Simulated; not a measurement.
# CrO: results and run times by method

CrO (SMILES [O]=[Cr]) has 2 atoms, and is taken here as neutral and with spin multiplicity 5, which need not be its ground state. A geometry optimisation at the B2PLYP/def2-TZVPP level (95 basis functions) needed 4.2 min, on 2 threads of an AMD EPYC (Zen 3).

Neighbour distances at the start: Cr–O 1.61 Å. Geometry optimisations, computed with an electronic-structure code. Settings: def2-TZVPP (95 functions); unrestricted. Each run used 2 threads of an AMD EPYC (Zen 3).

| Method | Energy (hartree) | Dipole (D) | Wall time | Notes |
| --- | --- | --- | --- | --- |
| r²SCAN-D4 | −1119.63995 | 3.76 | 1.7 min |  |
| B3LYP-D4 | −1119.70927 | 4.12 | 83 s |  |
| B2PLYP | −1119.46769 | – | 4.2 min | 6 frozen orbitals |

No ratio to r²SCAN-D4 is drawn for B3LYP-D4 or B2PLYP, because of possibly different numbers of steps. ⟨S²⟩ of the unrestricted determinant reaches 6.25, against 6.00 for a pure spin state.

Neighbour distances at the start: Cr–O 1.59 Å. Geometry optimisations, run with an electronic-structure code. Settings: def2-SVP (45 functions); unrestricted. Each run used 1 thread of an Intel Xeon 6975P-C (Granite Rapids).

| Method | Energy (hartree) | Dipole (D) | Wall time |
| --- | --- | --- | --- |
| PBE-D4 | −1119.15553 | 3.18 | 10 s |
| HF | −1117.95882 | 4.06 | 11 s |

No cost ratio is given, because of possibly different numbers of steps. ⟨S²⟩ of the unrestricted determinant reaches 6.98, against 6.00 for a pure spin state.

The B2PLYP/def2-TZVPP run was launched with `dft run input.yaml --threads 2 --pin off --max-ram 5120MiB --backend cpu --events-out ev --progress --plain --runs-dir out`.

Times are wall-clock times, each measured once on a shared host, where other jobs can slow it. The program was a development build of December 2026, and later builds may differ in speed. Unless noted, its times include a search for a lower state from other starts. Results belong to these settings; their convergence is not shown here.
